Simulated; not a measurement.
# The cost of calculations on C7H11GeN

C7H11GeN (SMILES C[N]([GeH3])c1ccccc1) has 20 atoms, and is taken here as neutral and with spin multiplicity 1. A run at the CCSD(T)/def2-TZVPP level (450 basis functions) finished in 45 s, on one NVIDIA H100 GPU and 4 threads of an AMD EPYC 7R13 (Zen 3). Every run below took under a minute.

Neighbour distances include: Ge–N 1.85 Å, C–N 1.38 to 1.44 Å, C–C 1.38 to 1.40 Å, Ge–H 1.53 to 1.54 Å. Single points, computed with an electronic-structure code. Hardware for each run: one NVIDIA H100 GPU and 4 threads of an AMD EPYC 7R13 (Zen 3).

| Method | Basis | Energy (hartree) | Correlation energy (hartree) | HOMO–LUMO gap (eV) | Dipole (D) | Wall time | Notes |
| --- | --- | --- | --- | --- | --- | --- | --- |
| BLYP-D4 | def2-TZVPP (450 functions) | −2405.18129 | – | 3.82 | – | 2.3 s |  |
| revPBE-D4 | def2-TZVPP (450 functions) | −2405.03942 | – | 3.85 | – | 2.1 s |  |
| B97M-V | def2-TZVPP (450 functions) | −2404.85886 | – | 4.24 | – | 2.8 s |  |
| r²SCAN-D4 | def2-TZVPP (450 functions) | −2405.03823 | – | 4.14 | 1.62 | 2.8 s | also forces |
| CAM-B3LYP-D4 | def2-TZVPP (450 functions) | −2405.19030 | – | 7.92 | – | 3.1 s |  |
| HSE06-D4 | def2-TZVPP (450 functions) | −2404.57486 | – | 4.92 | – | 3.3 s |  |
| PBE0-D4 | def2-TZVPP (450 functions) | −2404.59456 | – | 5.68 | – | 2.5 s |  |
| B2PLYP | def2-TZVPP (450 functions) | −2404.57298 | – | – | – | 5.5 s | 17 frozen orbitals |
| MP2 | def2-QZVPP (875 functions) | −2403.40835 | −1.94628 | – | – | 14 s | 17 frozen orbitals |
| RPA@PBE | def2-TZVPP (450 functions) | −2403.85640 | −2.55435 | – | – | 3.8 s | 17 frozen orbitals |
| CCSD(T) | def2-TZVPP (450 functions) | −2403.12512 | −1.71931 | – | – | 45 s | 17 frozen orbitals |

No ratio to BLYP-D4/def2-TZVPP is drawn for the higher levels, because of different settings or a GPU on a shared host.

The CCSD(T)/def2-TZVPP run was launched with `dft run in.yaml --threads 4 --pin off --events-out ev --progress --plain --max-ram 46080MiB --backend cuda --devices 0, --max-vram 37GiB`.

Times are wall-clock times, each measured once on a host shared with other jobs, which makes it rough. Other jobs may have used the GPU too. The times of the program are those of a development build of December 2026. Unless noted, its times include a search for a lower state from other starts. The results hold for the settings shown, and need not be converged.
